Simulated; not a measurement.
# How long does r²SCAN take for C4H7F3N?

C4H7F3N (SMILES C[NH2+]CC(F)=C(F)F) has 15 atoms, and is taken here with a charge of +1 and with spin multiplicity 1. A run at the r²SCAN-D4/def2-SVP level (147 basis functions) took 1.6 s, on 4 threads of an Arm Neoverse V2. Every run below took under ten seconds.

Neighbour distances include: C–F 1.30 to 1.35 Å, C–N 1.48 to 1.49 Å, C–C 1.33 to 1.50 Å, N–H 1.03 Å. Single points, run with an electronic-structure code. Each run used 4 threads of an Arm Neoverse V2.
- r²SCAN-D4 (def2-SVP, 147 functions; no search from other starts): 1.6 s; energy −509.98441 hartree
- HF (STO-3G, 47 functions): 0.16 s; energy −501.34786 hartree

No ratio is drawn from the two times, since the runs differ in settings.

The r²SCAN-D4/def2-SVP run was launched with `dft run input.yaml --threads 4 --pin off --max-ram 7830MiB --events-out events.jsonl --progress --plain --runs-dir runs`.

Each time is the wall time of a single run on a host shared with other jobs, which makes it rough. The program was a development build of December 2026, and later builds may differ in speed. Unless noted, its times include a search for a lower state from other starts. The results hold for the settings shown, and need not be converged.
